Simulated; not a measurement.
C3H6BI: results and run times by method

C3H6BI has 11 atoms, and is taken here as neutral and with spin multiplicity 1. A run at the CCSD(T)/def2-TZVPP level (258 basis functions) took 2.5 min, on 4 threads of an Intel Xeon Platinum 8488C (Sapphire Rapids).

Neighbour distances include: C–I 2.17 Å, B–I 2.67 Å, C–C 1.34 Å, B–C 1.54 to 1.56 Å. Single points, computed with an electronic-structure code. Settings: core potential. Hardware for each run: 4 threads of an Intel Xeon Platinum 8488C (Sapphire Rapids).

Method     Basis                       Energy (hartree)  Correlation energy (hartree)  HOMO–LUMO gap (eV)  Dipole (D)  Wall time  Notes
LDA        def2-TZVPP (258 functions)  −438.69512        –                             3.63                –           1.1 s
revPBE-D4  def2-TZVPP (258 functions)  −440.54242        –                             3.74                –           1.6 s
B97M-V     def2-TZVPP (258 functions)  −440.51735        –                             4.20                –           5.5 s
r²SCAN-D4  def2-TZVPP (258 functions)  −440.54172        –                             4.14                1.06        3.3 s      also forces
HSE06-D4   def2-TZVPP (258 functions)  −440.34140        –                             4.89                –           2.7 s
PBE0-D4    def2-TZVPP (258 functions)  −440.35249        –                             5.65                –           2.3 s
ωB97X-V    def2-TZVPP (258 functions)  −440.46274        –                             9.93                –           5.5 s
PBE-QIDH   def2-TZVPP (258 functions)  −440.16987        –                             –                   –           5.0 s      8 frozen orbitals
MP2        def2-QZVPP (490 functions)  −439.78479        −1.30343                      –                   –           19 s       8 frozen orbitals
RPA@PBE    def2-TZVPP (258 functions)  −440.05530        −1.63081                      –                   –           7.0 s      8 frozen orbitals
CCSD(T)    def2-TZVPP (258 functions)  −439.61583        −1.14218                      –                   –           2.5 min    8 frozen orbitals

With matching settings and hardware, PBE-QIDH/def2-TZVPP took about 4.5 times as long as LDA/def2-TZVPP, RPA@PBE/def2-TZVPP about 6.4 times and CCSD(T)/def2-TZVPP about 130 times. No ratio to LDA/def2-TZVPP is drawn for r²SCAN-D4/def2-TZVPP or MP2/def2-QZVPP, since the runs differ in settings.

The CCSD(T)/def2-TZVPP run was launched with:
    dft run in.yaml --threads 4 --pin off --events-out ev --progress --plain --max-ram 10444MiB

Times are wall-clock times, each measured once on a shared host, where other jobs can slow it. The program was a development build of December 2026, and later builds may differ in speed. Unless noted, its times include a search for a lower state from other starts. The results hold for the settings shown, and need not be converged.
